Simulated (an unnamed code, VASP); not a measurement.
What HSE06 cost for Si16

The system is a slab of composition Si16. A run at the HSE06 level (16 atoms, 2×4×1 k mesh) needed 2.1 min in the unnamed code, on 4 threads of an Intel Xeon at 2.3 GHz.

Starting cell: 16 atoms, edges of 7.699, 7.699 and 18.683 Å, angles of 90°. Relaxation of the atoms, computed with the unnamed code. Further output: fields on a grid. Settings: plane waves to 500 eV with PAW; a 4×4×1 k mesh; no spin polarisation; symmetry off. r²SCAN took 7.5 min on 8 threads of an Arm Neoverse N1. Result: gap 0.47 eV.

Another structure of this composition: 16 atoms, edges of 7.684, 3.842 and 25.517 Å, angles of 90°. Single point, computed with the unnamed code. Settings: plane waves to 420 eV with PAW (an earlier set); a 2×4×1 k mesh; no spin polarisation. HSE06 took 2.1 min on 4 threads of an Intel Xeon at 2.3 GHz. Result: gap 0.48 eV.

Another structure of this composition, at the start: 16 atoms, edges of 7.687, 3.844 and 24.112 Å, angles of 90°. Relaxation of the atoms, computed with VASP 6.6.1. Settings: plane waves to 520 eV with PAW (Si); a 4×7×1 k mesh; no spin polarisation; symmetry off; PBEsol. Result: gap 0.33 eV.

A busy host probably lengthened the run of PBEsol.

The HSE06 run was launched with:
    dft run input.yaml --threads 4 --pin off --max-ram 7168MiB --backend cpu --events-out ev --progress --plain --runs-dir out

Each time is the wall time of a single run on a host shared with other jobs, which makes it rough. The unnamed code was a development build of December 2026, and later builds may differ in speed. Gaps lie between the cell's highest filled and lowest empty level on the k mesh. The results hold for the settings shown, and need not be converged.
